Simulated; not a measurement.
Si11AsH22: results and run times by method

Si11AsH22 has 34 atoms, and is taken here as neutral and with spin multiplicity 2. A run at the RPA@PBE/def2-SVP level (340 basis functions) finished in 11 s, on one NVIDIA H100 GPU and 2 threads of an AMD EPYC 7R13 (Zen 3), building on an earlier run. Every run below took under a minute.

Neighbour distances: Si–As 2.38 Å, Si–Si 2.34 to 2.35 Å, As–H 1.56 Å, Si–H 1.50 Å. Single points, computed with an electronic-structure code. Settings: unrestricted. Each one ran with one NVIDIA H100 GPU and 2 threads of an AMD EPYC 7R13 (Zen 3).

Method     Basis                      Energy (hartree)  Correlation energy (hartree)  Dipole (D)  Wall time  Notes
PBE-D4     def2-SVP (340 functions)   −5430.28741       –                             –           7.5 s      no search from other starts; started from an earlier run
r²SCAN-D4  def2-TZVP (587 functions)  −5433.34547       –                             –           11 s       no search from other starts; density fitting; started from an earlier run
B3LYP-D4   def2-SVPD (478 functions)  −5432.61744       –                             0.72        9.0 s      density fitting; also forces
HSE06-D4   def2-TZVP (587 functions)  −5431.99156       –                             –           12 s       no search from other starts; density fitting; started from an earlier run
PBE0-D4    def2-SVP (340 functions)   −5430.69120       –                             –           9.0 s      no search from other starts; started from an earlier run
MP2        def2-SVP (340 functions)   −5425.29029       −1.33246                      –           7.0 s      64 frozen orbitals; no search from other starts; started from an earlier run
RPA@PBE    def2-SVP (340 functions)   −5426.32775       −2.52378                      –           11 s       64 frozen orbitals; no search from other starts; started from an earlier run

No ratio to PBE-D4/def2-SVP is drawn for the higher levels, because of different settings or a start from an earlier run.

The RPA@PBE/def2-SVP run was launched with:
    dft run in.yaml --threads 2 --pin off --events-out ev --progress --plain --max-ram 22528MiB --backend cuda --devices 0, --max-vram 18GiB

Each time is the wall time of a single run on a host shared with other jobs, which makes it rough. Other jobs may have used the GPU too. The program was a development build of December 2026, and later builds may differ in speed. Unless noted, its times include a search for a lower state from other starts. The results hold for the settings shown, and need not be converged.
